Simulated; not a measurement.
Timings for C3H9FSi: LDA, CCSD(T) and more

C3H9FSi (SMILES C[SiH2]CCF) has 14 atoms, and is taken here as neutral and with spin multiplicity 1. A run at the CCSD(T)/def2-TZVPP level (292 basis functions) took 4.8 min, on 4 threads of an Arm Neoverse V2. Every run below took under five minutes.

Neighbour distances include: Si–C 1.87 to 1.89 Å, C–F 1.39 Å, C–C 1.51 Å, Si–H 1.49 Å. Single points, computed with an electronic-structure code. Each one ran with 4 threads of an Arm Neoverse V2.

Method      Basis                       Energy (hartree)  Correlation energy (hartree)  HOMO–LUMO gap (eV)  Dipole (D)  Wall time  Notes
LDA         def2-TZVPP (292 functions)  −506.22849        –                             7.29                –           1.4 s
revPBE-D4   def2-TZVPP (292 functions)  −509.07275        –                             7.45                –           2.3 s
B97M-V      def2-TZVPP (292 functions)  −509.07168        –                             7.98                –           11 s
r²SCAN-D4   def2-TZVPP (292 functions)  −509.03595        –                             8.28                1.25        5.5 s      also forces
HSE06-D4    def2-TZVPP (292 functions)  −508.79951        –                             8.78                –           3.7 s
PBE0-D4     def2-TZVPP (292 functions)  −508.81866        –                             9.55                –           3.4 s
r²SCAN0-D4  def2-TZVPP (292 functions)  −509.01147        –                             10.13               –           5.5 s
B2PLYP      def2-TZVPP (292 functions)  −508.88573        –                             –                   –           6.5 s      9 frozen orbitals
MP2         def2-QZVPP (568 functions)  −508.31422        −0.97047                      –                   –           31 s       9 frozen orbitals
RPA@PBE     def2-TZVPP (292 functions)  −508.78582        −1.51907                      –                   –           6.0 s      9 frozen orbitals
CCSD(T)     def2-TZVPP (292 functions)  −508.31694        −0.99218                      –                   –           4.8 min    9 frozen orbitals
CCSDT       STO-3G (38 functions)       −501.40964        −0.28430                      –                   –           3.4 s      9 frozen orbitals; no search from other starts; density fitting

On like hardware and at like settings, B2PLYP/def2-TZVPP took about 4.7 times as long as LDA/def2-TZVPP, RPA@PBE/def2-TZVPP about 4.3 times and CCSD(T)/def2-TZVPP about 210 times. No ratio to LDA/def2-TZVPP is drawn for r²SCAN-D4/def2-TZVPP, MP2/def2-QZVPP or CCSDT/STO-3G, since the runs differ in settings.

The CCSD(T)/def2-TZVPP run was launched with:
    dft run in.yaml --threads 4 --pin off --events-out ev --progress --plain --max-ram 10444MiB

Times are wall-clock times, each measured once on a shared host, where other jobs can slow it. The program was a development build of December 2026, and later builds may differ in speed. Unless noted, its times include a search for a lower state from other starts. Results belong to these settings; their convergence is not shown here.
